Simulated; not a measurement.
# InGaNH3S at 2 levels of theory: results, times and hardware

InGaNH3S has 7 atoms, and is taken here as neutral and with spin multiplicity 1. A run at the r²SCAN-D4/def2-SVP level (105 basis functions) finished in 1.2 s, on 2 threads of an Intel Xeon 6975P-C (Granite Rapids).

Neighbour distances include: In–N 2.36 Å, Ga–S 2.08 Å, Ga–N 2.09 Å, Ga–H 1.69 Å. Single points, computed with an electronic-structure code. Hardware for each run: 2 threads of an Intel Xeon 6975P-C (Granite Rapids).

| Method | Basis | Energy (hartree) | HOMO–LUMO gap (eV) | Wall time | Notes |
| --- | --- | --- | --- | --- | --- |
| r²SCAN-D4 | def2-SVP (105 functions) | −2569.39479 | 1.30 | 1.2 s | no search from other starts; core potential |
| HF | STO-3G (62 functions) | −8032.39511 | – | 0.60 s |  |

No ratio is drawn from the two times, since the runs differ in settings.

The r²SCAN-D4/def2-SVP run was launched with `dft run input.yaml --threads 2 --pin off --max-ram 4350MiB --events-out events.jsonl --progress --plain --runs-dir runs`.

Times are wall-clock times, each measured once on a shared host, where other jobs can slow it. The program was a development build of December 2026, and later builds may differ in speed. Unless noted, its times include a search for a lower state from other starts. The results hold for the settings shown, and need not be converged.
